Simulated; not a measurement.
# How long does CCSD(T) take for CH4AlNSi?

CH4AlNSi has 8 atoms, and is taken here as neutral and with spin multiplicity 1. A run at the CCSD(T)/def2-TZVPP level (202 basis functions) needed 22 s, on 2 threads of an Intel Xeon 6975P-C (Granite Rapids).

Neighbour distances include: Si–N 1.66 Å, Si–C 1.70 Å, Al–N 1.64 Å, Si–H 1.48 Å. Single points, run with an electronic-structure code. Settings: def2-TZVPP (202 functions). Hardware for each run: 2 threads of an Intel Xeon 6975P-C (Granite Rapids).
- PBE-D4: 1.8 s; energy −626.78303 hartree
- r²SCAN-D4: 2.8 s; energy −627.07517 hartree
- B3LYP-D4: 2.2 s; energy −627.24228 hartree
- PBE0-D4: 2.6 s; energy −626.83198 hartree, HOMO–LUMO gap 3.34 eV
- ωB97M-V: 6.5 s; energy −627.10528 hartree
- CCSD(T) (12 frozen orbitals): 22 s; energy −626.10293 hartree, correlation energy −0.61605 hartree

On like hardware and at like settings, r²SCAN-D4 took about 1.5 times as long as PBE-D4, ωB97M-V about 3.6 times and CCSD(T) about 12 times.

The CCSD(T) run was launched with `dft run in.yaml --threads 2 --pin off --events-out ev --progress --plain --max-ram 4352MiB`.

Each time is the wall time of a single run on a host shared with other jobs, which makes it rough. The times of the program are those of a development build of December 2026. Unless noted, its times include a search for a lower state from other starts. The results hold for the settings shown, and need not be converged.
